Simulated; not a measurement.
# The cost of calculations on Ga2Se3

Ga2Se3 has 5 atoms, and is taken here with a charge of +1 and with spin multiplicity 2. A run at the RPA@HF/def2-SVP level (160 basis functions) needed 16 s, on 4 threads of an Arm Neoverse V1. Every run below took under five minutes.

Neighbour distances: Se–Se 2.62 Å, Ga–Se 2.24 to 2.58 Å, Ga–Ga 2.92 Å. Single points, computed with an electronic-structure code. Settings: unrestricted; no search from other starts. Hardware for each run: 4 threads of an Arm Neoverse V1.
- PBE-D4 (def2-TZVP, 240 functions; started from an earlier run): 25 s; energy −11052.60046 hartree
- r²SCAN-D4 (def2-TZVP, 240 functions; started from an earlier run): 62 s; energy −11054.18130 hartree
- PBE0-D4 (def2-TZVP, 240 functions): 47 s; energy −11052.88389 hartree
- RPA@HF (def2-SVP, 160 functions; 45 frozen orbitals): 16 s; energy −11045.53094 hartree, correlation energy −1.07057 hartree

No ratio to PBE-D4/def2-TZVP is drawn for r²SCAN-D4/def2-TZVP, PBE0-D4/def2-TZVP or RPA@HF/def2-SVP, because of different settings or a start from an earlier run.

The RPA@HF/def2-SVP run was launched with `dft run in.yaml --threads 4 --pin off --events-out ev --progress --plain --max-ram 4787MiB`.

Each time is the wall time of a single run on a host shared with other jobs, which makes it rough. The program was a development build of December 2026, and later builds may differ in speed. The results hold for the settings shown, and need not be converged.
